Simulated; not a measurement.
# C34H26S8Si2 at 2 levels of theory: results, times and hardware

C34H26S8Si2 has 70 atoms, and is taken here with a charge of −1 and with spin multiplicity 2. A run at the PBE0-D4/def2-SVP level (786 basis functions) needed 25 s, on one NVIDIA H100 GPU and 4 threads of an AMD EPYC 7R13 (Zen 3).

Neighbour distances: C–S 1.74 to 1.78 Å, Si–C 1.85 to 1.89 Å, C–C 1.24 to 1.44 Å, C–H 1.10 to 1.11 Å. Single points, computed with an electronic-structure code. Settings: def2-SVP (786 functions); unrestricted; no search from other starts; density fitting. Hardware for each run: one NVIDIA H100 GPU and 4 threads of an AMD EPYC 7R13 (Zen 3).
- PBE-D4 (started from an earlier run): 13 s; energy −5070.55699 hartree
- PBE0-D4: 25 s; energy −5070.95000 hartree

No ratio is drawn from the two times, since the runs differ in settings.

The PBE0-D4 run was launched with `dft run in.yaml --threads 4 --pin off --events-out ev --progress --plain --max-ram 66560MiB --backend cuda --devices 0, --max-vram 37GiB`.

Each time is the wall time of a single run on a shared host, where other jobs can slow it. Other jobs may have used the GPU too. The times of the program are those of a development build of December 2026. The results hold for the settings shown, and need not be converged.
